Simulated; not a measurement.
# AlAs: results and run times by method

The system is a periodic cell of composition AlAs. A run at the HSE06 level (64 atoms, 1×1×1 shifted k mesh) took 9.4 min, on 7 threads of an Arm Neoverse V2. Every run below took under ten minutes.

Cell: 64 atoms, space group P1, edges of 11.223, 11.223 and 11.348 Å, angles of 90°, 22.34 Å³ per atom. Single points with forces, populations and analysis of states, run with an electronic-structure code. Settings: plane waves to 420 eV with PAW; a 1×1×1 shifted k mesh; no spin polarisation; symmetry off. Each one ran with 7 threads of an Arm Neoverse V2.
- PBEsol (also stress): 45 s; gap 1.39 eV, largest force 8.339 eV/Å
- HSE06: 9.4 min; gap 2.12 eV, largest force 8.801 eV/Å

No cost ratio is given, since the runs differ in settings. The gap is 0.73 eV wider with HSE06 than with PBEsol. The forces show that the atoms are well away from equilibrium.

The HSE06 run was launched with `dft run in.yaml --threads 7 --pin off --max-ram 13300MiB --runs-dir r --events-out ev --progress --plain`.

Each time is the wall time of a single run on a shared host, where other jobs can slow it. The times of the program are those of a development build of December 2026. Gaps are read on the k mesh, which can miss the band edges. Results belong to these settings; their convergence is not shown here.
